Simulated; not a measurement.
# C4H6F3NO: results and run times by method

C4H6F3NO (SMILES O=CNCC(F)(F)CF) has 15 atoms, and is taken here as neutral and with spin multiplicity 1. A run at the r²SCAN-D4/def2-SVP level (156 basis functions) finished in 2.3 s, on 4 threads of an Arm Neoverse V1.

Neighbour distances include: C–F 1.36 to 1.37 Å, C–O 1.20 Å, C–N 1.35 to 1.44 Å, C–C 1.53 Å. Single points, computed with an electronic-structure code. Each one ran with 4 threads of an Arm Neoverse V1.

| Method | Basis | Energy (hartree) | Wall time | Notes |
| --- | --- | --- | --- | --- |
| r²SCAN-D4 | def2-SVP (156 functions) | −584.82381 | 2.3 s | no search from other starts |
| HF | STO-3G (51 functions) | −574.78061 | 0.26 s |  |

No ratio is drawn from the two times, since the runs differ in settings.

The r²SCAN-D4/def2-SVP run was launched with `dft run input.yaml --threads 4 --pin off --max-ram 7830MiB --events-out events.jsonl --progress --plain --runs-dir runs`.

Each time is the wall time of a single run on a host shared with other jobs, which makes it rough. The program was a development build of December 2026, and later builds may differ in speed. Unless noted, its times include a search for a lower state from other starts. Results belong to these settings; their convergence is not shown here.
